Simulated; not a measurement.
CH4AlNO: results and run times by method

CH4AlNO has 8 atoms, and is taken here as neutral and with spin multiplicity 1. A run at the CCSD(T)/def2-TZVPP level (191 basis functions) took 50 s, on 2 threads of an Arm Neoverse V1. Every run below took under a minute.

Neighbour distances include: Al–O 2.10 Å, C–O 1.23 Å, C–N 1.32 Å, Al–H 1.66 Å. Single points, computed with an electronic-structure code. Hardware for each run: 2 threads of an Arm Neoverse V1.

Method      Basis                       Energy (hartree)  Correlation energy (hartree)  HOMO–LUMO gap (eV)  Dipole (D)  Wall time  Notes
LDA         def2-TZVPP (191 functions)  −410.56410        –                             1.16                –           1.6 s
BLYP-D4     def2-TZVPP (191 functions)  −412.94503        –                             1.32                –           2.8 s
B97M-V      def2-TZVPP (191 functions)  −412.88160        –                             1.87                –           10 s
r²SCAN-D4   def2-TZVPP (191 functions)  −412.84693        –                             1.68                8.09        4.7 s      also forces
HSE06-D4    def2-TZVPP (191 functions)  −412.65100        –                             2.52                –           2.8 s
PBE0-D4     def2-TZVPP (191 functions)  −412.66573        –                             3.30                –           2.6 s
r²SCAN0-D4  def2-TZVPP (191 functions)  −412.81685        –                             3.49                –           4.7 s
B2PLYP      def2-TZVPP (191 functions)  −412.72593        –                             –                   –           5.5 s      8 frozen orbitals
MP2         def2-QZVPP (361 functions)  −412.21644        −0.71798                      –                   –           22 s       8 frozen orbitals
RPA@PBE     def2-TZVPP (191 functions)  −412.53025        −1.09636                      –                   –           8.5 s      8 frozen orbitals
CCSD(T)     def2-TZVPP (191 functions)  −412.21010        −0.72638                      –                   –           50 s       8 frozen orbitals

On like hardware and at like settings, B2PLYP/def2-TZVPP took about 3.6 times as long as LDA/def2-TZVPP, RPA@PBE/def2-TZVPP about 5.5 times and CCSD(T)/def2-TZVPP about 32 times. No ratio to LDA/def2-TZVPP is drawn for r²SCAN-D4/def2-TZVPP or MP2/def2-QZVPP, since the runs differ in settings.

The CCSD(T)/def2-TZVPP run was launched with:
    dft run in.yaml --threads 2 --pin off --events-out ev --progress --plain --max-ram 4352MiB

Times are wall-clock times, each measured once on a host shared with other jobs, which makes it rough. The times of the program are those of a development build of December 2026. Unless noted, its times include a search for a lower state from other starts. The results hold for the settings shown, and need not be converged.
